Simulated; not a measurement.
# The cost of calculations on CH3AlOS

CH3AlOS has 7 atoms, and is taken here as neutral and with spin multiplicity 1. A run at the CCSD(T)/def2-TZVPP level (188 basis functions) needed 17 s, on 2 threads of an Intel Xeon 6975P-C (Granite Rapids). Every run below took under a minute.

Neighbour distances include: C–S 1.63 Å, Al–O 1.98 Å, Al–C 2.12 Å, O–H 0.96 to 1.02 Å. Single points, computed with an electronic-structure code. Settings: def2-TZVPP (188 functions). Each run used 2 threads of an Intel Xeon 6975P-C (Granite Rapids).
- PBE-D4: 1.2 s; energy −755.36178 hartree
- r²SCAN-D4: 2.2 s; energy −755.67190 hartree
- B3LYP-D4: 1.5 s; energy −755.84261 hartree
- PBE0-D4: 1.6 s; energy −755.41095 hartree, HOMO–LUMO gap 2.53 eV
- ωB97M-V: 4.3 s; energy −755.71340 hartree
- CCSD(T) (12 frozen orbitals): 17 s; energy −754.66851 hartree, correlation energy −0.71835 hartree

On like hardware and at like settings, r²SCAN-D4 took about 1.8 times as long as PBE-D4, ωB97M-V about 3.4 times and CCSD(T) about 13 times.

The CCSD(T) run was launched with `dft run in.yaml --threads 2 --pin off --events-out ev --progress --plain --max-ram 4352MiB`.

Times are wall-clock times, each measured once on a host shared with other jobs, which makes it rough. The program was a development build of December 2026, and later builds may differ in speed. Unless noted, its times include a search for a lower state from other starts. The results hold for the settings shown, and need not be converged.
